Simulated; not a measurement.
# Timings for Si2H5: HF and r²SCAN

Si2H5 has 7 atoms, and is taken here with a charge of +1 and with spin multiplicity 1. A run at the r²SCAN-D4/def2-SVP level (61 basis functions) took 1.3 s, on 1 thread of an Intel Xeon Platinum 8259CL (Cascade Lake). Every run below took under ten seconds.

Neighbour distances: Si–H 1.45 to 1.69 Å. No bond of normal length joins SiH4 and SiH, which come within 1.90 Å. Single points, computed with an electronic-structure code. Each one ran with 1 thread of an Intel Xeon Platinum 8259CL (Cascade Lake).

| Method | Basis | Energy (hartree) | Wall time | Notes |
| --- | --- | --- | --- | --- |
| r²SCAN-D4 | def2-SVP (61 functions) | −581.35424 | 1.3 s | no search from other starts |
| HF | STO-3G (23 functions) | −573.84218 | 0.12 s |  |

No cost ratio is given, since the runs differ in settings.

The r²SCAN-D4/def2-SVP run was launched with `dft run input.yaml --threads 1 --pin off --max-ram 2610MiB --events-out events.jsonl --progress --plain --runs-dir runs`.

Each time is the wall time of a single run on a host shared with other jobs, which makes it rough. The times of the program are those of a development build of December 2026. Unless noted, its times include a search for a lower state from other starts. The results hold for the settings shown, and need not be converged.
